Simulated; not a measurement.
# Mg2NF at 2 levels of theory: results, times and hardware

The system is a crystal of composition Mg2NF. A relaxation of cell and atoms at the r²SCAN+rVV10 level (8 atoms, 12×12×2 k mesh) took 28 s, on 2 threads of an AMD EPYC 7R13 (Zen 3). Every run below took under five minutes.

Starting cell: 8 atoms, space group P6_3/mmc, edges of 3.103, 3.103 and 10.741 Å, angles of 90°, 90° and 120°, 11.19 Å³ per atom. Relaxation of cell and atoms, run with an electronic-structure code. Settings: plane waves to 500 eV with PAW; a 12×12×2 k mesh; no spin polarisation. r²SCAN+rVV10 took 28 s on 2 threads of an AMD EPYC 7R13 (Zen 3). Result: relaxed volume 11.00 Å³/atom, no gap.

Starting cell: 16 atoms, space group P1, edges of 3.070, 6.128 and 10.812 Å, angles of 90.5°, 90.5° and 120.3°, 10.97 Å³ per atom. Relaxation of cell and atoms, run with an electronic-structure code. Settings: plane waves to 420 eV with PAW; a 6×6×2 k mesh; no spin polarisation. PBEsol took 89 s on one NVIDIA H100 GPU and 2 threads of an AMD EPYC 7R13 (Zen 3). Result: relaxed volume 11.21 Å³/atom, no gap.

The r²SCAN+rVV10 run was launched with `dft run input.yaml --threads 2 --pin off --max-ram 20275MiB --backend cpu --events-out ev --progress --plain --runs-dir out`.

Each time is the wall time of a single run on a shared host, where other jobs can slow it. Other jobs may have used the GPU too. The times of the program are those of a development build of December 2026. Results belong to these settings; their convergence is not shown here.
